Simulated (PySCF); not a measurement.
# C3H12BN: results and run times by method

C3H12BN (SMILES CC(C)[BH2-][NH3+]) has 17 atoms, and is taken here as neutral and with spin multiplicity 1. An NMR calculation at the PBE0/pcSseg-1 level (145 basis functions) took 14 s in PySCF, on 1 thread of an Arm Neoverse V1. Every run below took under a minute.

Neighbour distances include: C–C 1.53 Å, B–N 1.65 Å, B–C 1.64 Å, N–H 1.01 Å. NMR calculations with field gradients, computed with PySCF 2.14.0 (with in-house routines). Settings: density fitting.

| Method | Basis | Mean C shielding (ppm) | Mean H shielding (ppm) | HOMO–LUMO gap (eV) | Wall time | Hardware |
| --- | --- | --- | --- | --- | --- | --- |
| OPBE | 6-31G (69 functions) | 177.7 | 31.34 | 5.88 | 16 s | 1 thread, Arm Neoverse N1 |
| PBE0 | pcSseg-1 (145 functions) | 163.2 | 30.16 | 7.41 | 14 s | 1 thread, Arm Neoverse V1 |

No cost ratio is given, since the runs differ in hardware and settings.

Each time is the wall time of a single run on a shared host, where other jobs can slow it. Results belong to these settings; their convergence is not shown here.
